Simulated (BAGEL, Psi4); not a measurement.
Timings for ZnHSF: HF and CCSD

ZnHSF (SMILES [F][Zn][SH]) has 4 atoms, and is taken here as neutral and with spin multiplicity 3, which need not be its ground state. A run at the CCSD/def2-SVPD level (92 basis functions) finished in 95 s in Psi4, on 1 thread of an Intel Xeon 6975P-C (Granite Rapids).

Neighbour distances: Zn–S 2.14 Å, Zn–F 1.75 Å, S–H 1.35 Å. Single point, run with Psi4 1.11. Settings: def2-SVPD (92 functions); unrestricted. CCSD (11 frozen orbitals) took 95 s on 1 thread of an Intel Xeon 6975P-C (Granite Rapids). Result: energy −2275.52222 hartree, correlation energy −0.69809 hartree.

The geometry is the same as above. Single point, computed with BAGEL 1.2.2. Settings: def2-SVPD (92 functions); unrestricted; density fitting with qzvpp-jkfit. HF took 6.0 s on 1 thread of an Arm Neoverse V1. Result: energy −2274.82390 hartree, dipole 6.03 D.

The CCSD run was launched with:
    python job.py

Times are wall-clock times, each measured once on a host shared with other jobs, which makes it rough. Results belong to these settings; their convergence is not shown here.
